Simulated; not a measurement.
# The cost of calculations on C4H11AlGe

C4H11AlGe (SMILES C=C[CH2][AlH][CH2][GeH3]) has 17 atoms, and is taken here as neutral and with spin multiplicity 1. A run at the r²SCAN-D4/def2-SVP level (161 basis functions) needed 7.8 s, on 2 threads of an Intel Xeon at 2.5 GHz (Skylake/Cascade Lake).

Neighbour distances include: Ge–C 1.98 Å, Al–C 1.99 to 2.01 Å, C–C 1.33 to 1.49 Å, Ge–H 1.49 to 1.51 Å. Single points, run with an electronic-structure code. Each one ran with 2 threads of an Intel Xeon at 2.5 GHz (Skylake/Cascade Lake).

| Method | Basis | Energy (hartree) | HOMO–LUMO gap (eV) | Wall time | Notes |
| --- | --- | --- | --- | --- | --- |
| r²SCAN-D4 | def2-SVP (161 functions) | −2477.85156 | 3.92 | 7.8 s | no search from other starts |
| HF | STO-3G (58 functions) | −2446.79532 | – | 1.6 s |  |

No ratio is drawn from the two times, since the runs differ in settings.

The r²SCAN-D4/def2-SVP run was launched with `dft run input.yaml --threads 2 --pin off --max-ram 5220MiB --events-out events.jsonl --progress --plain --runs-dir runs`.

Times are wall-clock times, each measured once on a host shared with other jobs, which makes it rough. The times of the program are those of a development build of December 2026. Unless noted, its times include a search for a lower state from other starts. The results hold for the settings shown, and need not be converged.
